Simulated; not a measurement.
How long does CCSD(T) take for InNH2?

InNH2 has 4 atoms, and is taken here as neutral and with spin multiplicity 1. A run at the CCSD(T)/def2-TZVP level (93 basis functions) took 9.3 s, on 1 thread of an Intel Xeon Platinum 8175M (Skylake). Every run below took under ten seconds.

Neighbour distances: In–N 2.09 Å, N–H 1.02 Å. Single points, run with an electronic-structure code. Settings: def2-TZVP (93 functions); core potential. Each run used 1 thread of an Intel Xeon Platinum 8175M (Skylake).

Method     Energy (hartree)  Correlation energy (hartree)  Wall time  Notes
BLYP       −246.08204        –                             1.9 s
PBE        −246.07010        –                             1.6 s
r²SCAN     −246.16956        –                             3.0 s
HF         −244.86430        –                             0.81 s
B3LYP      −246.20713        –                             2.0 s
CAM-B3LYP  −246.08670        –                             2.5 s
ωB97M-V    −246.05478        –                             5.7 s
B2PLYP     −245.87640        –                             4.8 s      5 frozen orbitals
MP2        −245.35138        −0.48707                      2.4 s      5 frozen orbitals
RPA@PBE    −245.55065        −0.71571                      4.5 s      5 frozen orbitals
CCSD(T)    −245.36952        −0.50521                      9.3 s      5 frozen orbitals

With matching settings and hardware, B2PLYP took about 3.0 times as long as PBE, MP2 about 1.5 times and RPA@PBE about 2.8 times. No ratio to PBE is drawn for CCSD(T), since the runs differ in settings. MP2 gives 96 % of the correlation energy of CCSD(T).

The CCSD(T) run was launched with:
    dft run in.yaml --threads 1 --pin off --max-ram 3480MiB --events-out events.jsonl --progress --plain --runs-dir runs

Each time is the wall time of a single run on a shared host, where other jobs can slow it. The program was a development build of December 2026, and later builds may differ in speed. Unless noted, its times include a search for a lower state from other starts. Results belong to these settings; their convergence is not shown here.
